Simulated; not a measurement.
What PBE and r²SCAN cost for TaCuN2

The system is a crystal of composition TaCuN2. A run at the r²SCAN level (8 atoms, 12×12×4 k mesh) needed 40 s, on 1 thread of an Arm Neoverse V1. Every run below took under a minute.

Starting cell: 8 atoms, space group P6_3/mmc, edges of 3.116, 3.116 and 11.877 Å, angles of 90°, 90° and 120°, 12.48 Å³ per atom. Relaxation of cell and atoms, computed with an electronic-structure code. Further output: populations. Settings: plane waves to 420 eV with PAW; a 4×4×1 k mesh; spin-polarised. PBE took 21 s on 1 thread of an Arm Neoverse V1. Result: relaxed volume 12.59 Å³/atom, gap 0.73 eV.

Another cell: 8 atoms, space group P6_3/mmc, edges of 3.155, 3.155 and 11.687 Å, angles of 90°, 90° and 120°, 12.59 Å³ per atom. Single point with forces and stress, run with an electronic-structure code. Settings: plane waves to 500 eV with PAW; a 12×12×4 k mesh; no spin polarisation. r²SCAN took 40 s on 1 thread of an Arm Neoverse V1. Result: gap 0.87 eV, pressure −4.1 GPa, largest force 0.137 eV/Å.

The r²SCAN run was launched with:
    dft run input.yaml --threads 1 --pin off --max-ram 2560MiB --backend cpu --events-out ev --progress --plain --runs-dir out

Each time is the wall time of a single run on a shared host, where other jobs can slow it. The program was a development build of December 2026, and later builds may differ in speed. Gaps are read on the k mesh, which can miss the band edges. Some runs may not have reached the lowest state. The results hold for the settings shown, and need not be converged.
